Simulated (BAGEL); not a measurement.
How long does B3LYP take for C3H2FP?

C3H2FP (SMILES C#CP=CF) has 7 atoms, and is taken here as neutral and with spin multiplicity 1. A run at the B3LYP/def2-SVP level (84 basis functions) finished in 9.0 s in BAGEL, on 1 thread of an Arm Neoverse V2.

Neighbour distances: C–P 1.68 to 1.76 Å, C–F 1.34 Å, C–C 1.20 Å, C–H 1.05 to 1.08 Å. Single points, computed with BAGEL 1.2.2. Settings: def2-SVP (84 functions); density fitting with qzvpp-jkfit. Each one ran with 1 thread of an Arm Neoverse V2.

Method  Energy (hartree)  HOMO–LUMO gap (eV)  Dipole (D)  Wall time
HF      −554.54771        10.91               2.18        1.8 s
B3LYP   −556.34591        4.77                1.61        9.0 s
PBE0    −555.96054        5.17                1.74        11 s

No ratio to HF is drawn for B3LYP or PBE0, because of a very short run.

The B3LYP run was launched with:
    BAGEL_NUM_THREADS=1 BAGEL calc.json > calc.out

Times are wall-clock times, each measured once on a host shared with other jobs, which makes it rough. Results belong to these settings; their convergence is not shown here.
